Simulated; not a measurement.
# What PBE and HSE06 cost for ScZr31O63

The system is a supercell of composition ScZr31O63. A run at the HSE06 level (95 atoms, 1×1×1 k mesh) needed 2.8 min, on 8 threads of an AMD EPYC 9R45 (Zen 5), building on an earlier run. Every run below took under five minutes.

Cell: 95 atoms, edges of 10.241, 10.241 and 10.568 Å, angles of 90°, 11.67 Å³ per atom. Single points with forces, computed with an electronic-structure code. Settings: spin-polarised; total moment held. Each one ran with 8 threads of an AMD EPYC 9R45 (Zen 5).
- PBE (plane waves to 420 eV with PAW (an earlier set); 2×2×2 shifted mesh; started from an earlier run; also populations, field gradients and analysis of states): 76 s; gap 0.93 eV, largest force 0.056 eV/Å, net moment 1.00 μB
- r²SCAN (plane waves to 500 eV with PAW (an earlier set); 1×1×1 mesh): 19 s; gap 1.22 eV, largest force 0.119 eV/Å, net moment 1.00 μB
- HSE06 (plane waves to 420 eV with PAW (an earlier set); 1×1×1 mesh; started from an earlier run; also populations, field gradients and analysis of states): 2.8 min; gap 1.80 eV, largest force 0.217 eV/Å, net moment 1.00 μB

No ratio to PBE is drawn for r²SCAN or HSE06, since the runs differ in settings.

The HSE06 run was launched with `dft run input.yaml --threads 8 --pin off --max-ram 19783MiB --backend cpu --events-out ev --progress --plain --runs-dir out`.

Each time is the wall time of a single run on a host shared with other jobs, which makes it rough. The times of the program are those of a development build of December 2026. With spin, its times can include a search for a lower state. Gaps lie between the cell's highest filled and lowest empty level on the k mesh. The results hold for the settings shown, and need not be converged.
